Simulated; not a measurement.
# Timings for BeS: PBE and r²SCAN

The system is a crystal of composition BeS. A relaxation of cell and atoms at the r²SCAN level (4 atoms, 6×6×6 k mesh) finished in 6.6 s, on 1 thread of an Intel Xeon 6975P-C (Granite Rapids). Every run below took under ten seconds.

Starting cell: 4 atoms, space group Fd-3m, edges of 4.393 Å, angles of 60°, 14.99 Å³ per atom. Relaxations of cell and atoms, computed with an electronic-structure code. Settings: a 6×6×6 k mesh; no spin polarisation.
- PBE (plane waves to 420 eV with PAW): 2.9 s on 1 thread of an Arm Neoverse V2; relaxed volume 13.04 Å³/atom, no gap
- r²SCAN (plane waves to 500 eV with PAW): 6.6 s on 1 thread of an Intel Xeon 6975P-C (Granite Rapids); relaxed volume 13.19 Å³/atom, no gap

No ratio is drawn from the two times, since the runs differ in hardware and settings.

The r²SCAN run was launched with `dft run input.yaml --threads 1 --pin off --max-ram 3072MiB --backend cpu --events-out ev --progress --plain --runs-dir out`.

Times are wall-clock times, each measured once on a shared host, where other jobs can slow it. The program was a development build of December 2026, and later builds may differ in speed. Results belong to these settings; their convergence is not shown here.
